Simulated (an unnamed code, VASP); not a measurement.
# The cost of calculations on PtPd

The system is a crystal of composition PtPd with a charge of −0.5 per cell. A run at the r²SCAN level (2 atoms, 3×3×3 k mesh) finished in 18 s in VASP, with 1 MPI rank on an Intel Xeon 6975P-C (Granite Rapids).

Cell: 2 atoms, space group R-3m, edges of 4.832 Å, angles of 33.3°, 15.12 Å³ per atom. Single point with forces and stress, computed with VASP 6.6.1. Settings: plane waves to 520 eV with PAW (Pd, Pt); a 3×3×3 k mesh; no spin polarisation. r²SCAN took 18 s with 1 MPI rank on an Intel Xeon 6975P-C (Granite Rapids). Result: no gap.

The time of r²SCAN includes a first step with PBE, which took 4.9 s.

The cell is the same as above. Single point with forces, stress, Bader charges and fields on a grid, run with the unnamed code. Settings: plane waves to 500 eV with PAW; a 15×15×15 k mesh; no spin polarisation; PBE. Result: no gap.

Each step of the r²SCAN run was launched with `mpirun -np 1 vasp_std > vasp.out`.

Times are wall-clock times, each measured once on a host shared with other jobs, which makes it rough. The unnamed code was a development build of December 2026. The 3×3×3 mesh is coarse, and a denser one would cost more. The results hold for the settings shown, and need not be converged.
